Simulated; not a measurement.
The cost of calculations on FeCl3

FeCl3 has 4 atoms, and is taken here with a charge of −1 and with spin multiplicity 3, which need not be its ground state. A run at the PBE0-D4/def2-TZVPD level (186 basis functions) took 28 s, on 4 threads of an Intel Xeon Platinum 8559C (Emerald Rapids). Every run below took under a minute.

Neighbour distances: Fe–Cl 2.10 to 2.11 Å. Single points, run with an electronic-structure code. Settings: def2-TZVPD (186 functions); unrestricted; no search from other starts. Hardware for each run: 4 threads of an Intel Xeon Platinum 8559C (Emerald Rapids).

Method     Energy (hartree)  Wall time  Notes
PBE-D4     −2643.80802       25 s       started from an earlier run
r²SCAN-D4  −2644.49704       13 s       started from an earlier run
PBE0-D4    −2643.91765       28 s

No ratio to PBE-D4 is drawn for r²SCAN-D4 or PBE0-D4, because of different settings or a start from an earlier run. ⟨S²⟩ of the unrestricted determinant reaches 3.00, against 2.00 for a pure spin state.

The PBE0-D4 run was launched with:
    dft run in.yaml --threads 4 --pin off --events-out ev --progress --plain --max-ram 3916MiB

Times are wall-clock times, each measured once on a host shared with other jobs, which makes it rough. The program was a development build of December 2026, and later builds may differ in speed. Results belong to these settings; their convergence is not shown here.
